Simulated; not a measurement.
# Timings for In31SiO48: PBE, HSE06 and more

The system is a supercell of composition In31SiO48 with a charge of +1 per cell. A run at the HSE06 level (80 atoms, 1×1×1 k mesh) needed 59 s, on 8 threads of an AMD EPYC 9R45 (Zen 5), building on an earlier run.

Cell: 80 atoms, edges of 10.289 Å, angles of 90°, 13.61 Å³ per atom. Single points with forces, run with an electronic-structure code. Settings: no spin polarisation. Hardware for each run: 8 threads of an AMD EPYC 9R45 (Zen 5).
- PBE (plane waves to 420 eV with PAW (an earlier set); 2×2×2 shifted mesh; started from an earlier run; also populations and analysis of states): 31 s; gap 1.65 eV, largest force 0.062 eV/Å
- r²SCAN (plane waves to 500 eV with PAW (an earlier set); 1×1×1 mesh): 8.2 s; gap 1.08 eV, largest force 0.259 eV/Å
- HSE06 (plane waves to 420 eV with PAW (an earlier set); 1×1×1 mesh; started from an earlier run; also populations and analysis of states): 59 s; gap 2.11 eV, largest force 0.321 eV/Å

No ratio to PBE is drawn for r²SCAN or HSE06, since the runs differ in settings.

The HSE06 run was launched with `dft run input.yaml --threads 8 --pin off --max-ram 19783MiB --backend cpu --events-out ev --progress --plain --runs-dir out`.

Times are wall-clock times, each measured once on a shared host, where other jobs can slow it. The times of the program are those of a development build of December 2026. Gaps lie between the cell's highest filled and lowest empty level on the k mesh. Results belong to these settings; their convergence is not shown here.
